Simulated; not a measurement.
# How long does CCSD(T) take for InNH2OF?

InNH2OF (SMILES O[NH][In+][F]) has 6 atoms, and is taken here with a charge of +1 and with spin multiplicity 1. A run at the CCSD(T)/def2-TZVP level (155 basis functions) took 81 s, on 1 thread of an Intel Xeon Platinum 8375C (Ice Lake).

Neighbour distances include: In–F 2.03 Å, In–N 2.55 Å, N–O 1.29 Å, O–H 0.99 Å. Single points, run with an electronic-structure code. Each one ran with 1 thread of an Intel Xeon Platinum 8375C (Ice Lake).

| Method | Basis | Energy (hartree) | HOMO–LUMO gap (eV) | Wall time | Notes |
| --- | --- | --- | --- | --- | --- |
| r²SCAN-D4 | def2-SVP (78 functions) | −420.58667 | 1.91 | 1.4 s | no search from other starts; core potential |
| HF | STO-3G (44 functions) | −5909.37921 | – | 0.52 s |  |

No cost ratio is given, since the runs differ in settings.

Another geometry was used too. Neighbour distances include: In–F 1.93 Å, In–N 2.27 Å, N–O 1.33 Å, O–H 0.98 Å. Single point, run with an electronic-structure code. Settings: def2-TZVP (155 functions); core potential. CCSD(T) (7 frozen orbitals) took 81 s on 1 thread of an Intel Xeon Platinum 8375C (Ice Lake). Result: energy −419.88468 hartree, correlation energy −1.00211 hartree.

The CCSD(T)/def2-TZVP run was launched with `dft run input.yaml --threads 1 --pin off --max-ram 2610MiB --events-out events.jsonl --progress --plain --runs-dir runs`.

Times are wall-clock times, each measured once on a shared host, where other jobs can slow it. The times of the program are those of a development build of December 2026. Unless noted, its times include a search for a lower state from other starts. Results belong to these settings; their convergence is not shown here.
